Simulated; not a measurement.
# C2H8FNSi: results and run times by method

C2H8FNSi (SMILES CN[SiH2]CF) has 13 atoms, and is taken here as neutral and with spin multiplicity 1. A run at the CCSD(T)/def2-TZVPP level (278 basis functions) took 4.4 min, on 4 threads of an Arm Neoverse V1. Every run below took under five minutes.

Neighbour distances include: Si–N 1.71 Å, Si–C 1.89 Å, C–F 1.40 Å, C–N 1.45 Å. Single points, computed with an electronic-structure code. Each one ran with 4 threads of an Arm Neoverse V1.

| Method | Basis | Energy (hartree) | Correlation energy (hartree) | HOMO–LUMO gap (eV) | Dipole (D) | Wall time | Notes |
| --- | --- | --- | --- | --- | --- | --- | --- |
| BLYP-D4 | def2-TZVPP (278 functions) | −525.16673 | – | 5.05 | – | 2.4 s |  |
| revPBE-D4 | def2-TZVPP (278 functions) | −525.11383 | – | 5.12 | – | 2.4 s |  |
| B97M-V | def2-TZVPP (278 functions) | −525.10618 | – | 5.65 | – | 11 s |  |
| r²SCAN-D4 | def2-TZVPP (278 functions) | −525.07766 | – | 5.76 | 1.71 | 6.0 s | also forces |
| BHLYP-D4 | def2-TZVPP (278 functions) | −525.11898 | – | 9.43 | – | 3.5 s |  |
| HSE06-D4 | def2-TZVPP (278 functions) | −524.83292 | – | 6.54 | – | 3.9 s |  |
| PBE0-D4 | def2-TZVPP (278 functions) | −524.85214 | – | 7.32 | – | 3.5 s |  |
| PBE-QIDH | def2-TZVPP (278 functions) | −524.73073 | – | – | – | 6.5 s | 9 frozen orbitals |
| MP2 | def2-QZVPP (538 functions) | −524.35681 | −1.00547 | – | – | 31 s | 9 frozen orbitals |
| RPA@PBE | def2-TZVPP (278 functions) | −524.81557 | −1.54486 | – | – | 6.5 s | 9 frozen orbitals |
| CCSD(T) | def2-TZVPP (278 functions) | −524.34791 | −1.01687 | – | – | 4.4 min | 9 frozen orbitals |

With matching settings and hardware, PBE-QIDH/def2-TZVPP took about 2.7 times as long as BLYP-D4/def2-TZVPP, RPA@PBE/def2-TZVPP about 2.7 times and CCSD(T)/def2-TZVPP about 110 times. No ratio to BLYP-D4/def2-TZVPP is drawn for r²SCAN-D4/def2-TZVPP or MP2/def2-QZVPP, since the runs differ in settings.

Times are wall-clock times, each measured once on a host shared with other jobs, which makes it rough. The times of the program are those of a development build of December 2026. Unless noted, its times include a search for a lower state from other starts. The results hold for the settings shown, and need not be converged.
